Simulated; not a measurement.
# InBr2 at 2 levels of theory: results, times and hardware

InBr2 has 3 atoms, and is taken here as neutral and with spin multiplicity 4, which need not be its ground state. A geometry optimisation at the PBE0/def2-TZVP level (146 basis functions) needed 3.1 min, on 1 thread of an Arm Neoverse V1. Every run below took under five minutes.

Neighbour distances at the start: In–Br 2.81 Å. Geometry optimisation, computed with an electronic-structure code. Settings: def2-TZVP (146 functions); unrestricted; core potential. PBE0 took 3.1 min on 1 thread of an Arm Neoverse V1. Result: energy −5337.80251 hartree, dipole 1.15 D.

Another geometry was used too. Neighbour distances: In–Br 2.50 Å. Single point with forces, run with an electronic-structure code. Settings: def2-TZVPD (170 functions); restricted open-shell; core potential. PBE-D3(BJ)-ATM took 20 s on 4 threads of an Intel Xeon Platinum 8488C (Sapphire Rapids). Result: energy −5337.58448 hartree, dipole 0.51 D.

The PBE0/def2-TZVP run was launched with `dft run in.yaml --threads 1 --pin off --events-out ev --progress --plain --max-ram 2176MiB`.

Each time is the wall time of a single run on a shared host, where other jobs can slow it. The program was a development build of December 2026, and later builds may differ in speed. Unless noted, its times include a search for a lower state from other starts. Results belong to these settings; their convergence is not shown here.
